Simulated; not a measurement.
# C24H14S8 at 3 levels of theory: results, times and hardware

C24H14S8 (SMILES Sc1ccc(-c2ccc(-c3ccc(-c4ccc(-c5ccc(-c6ccc(S)s6)s5)s4)s3)s2)s1) has 46 atoms, and is taken here as neutral and with spin multiplicity 1. A run at the PBE0-D4/def2-SVP level (550 basis functions) finished in 8.0 s, on one NVIDIA H100 GPU and 2 threads of an AMD EPYC 7R13 (Zen 3), building on an earlier run.

Neighbour distances: C–S 1.75 to 1.76 Å, C–C 1.39 to 1.44 Å, S–H 1.37 Å, C–H 1.10 Å. Single points, computed with an electronic-structure code. Settings: def2-SVP (550 functions); no search from other starts; density fitting; started from an earlier run. Each run used one NVIDIA H100 GPU and 2 threads of an AMD EPYC 7R13 (Zen 3).

| Method | Energy (hartree) | HOMO–LUMO gap (eV) | Dipole (D) | Wall time | Notes |
| --- | --- | --- | --- | --- | --- |
| PBE-D4 | −4104.44312 | 1.50 | – | 6.0 s |  |
| r²SCAN-D4 | −4106.15102 | 1.61 | 1.70 | 9.0 s | also forces |
| PBE0-D4 | −4104.73835 | 2.73 | – | 8.0 s |  |

No ratio to PBE-D4 is drawn for r²SCAN-D4 or PBE0-D4, because of different settings or a start from an earlier run.

The PBE0-D4 run was launched with `dft run in.yaml --threads 2 --pin off --events-out ev --progress --plain --max-ram 20480MiB --backend cuda --devices 0, --max-vram 18GiB`.

Times are wall-clock times, each measured once on a host shared with other jobs, which makes it rough. Other jobs may have used the GPU too. The times of the program are those of a development build of December 2026. The results hold for the settings shown, and need not be converged.
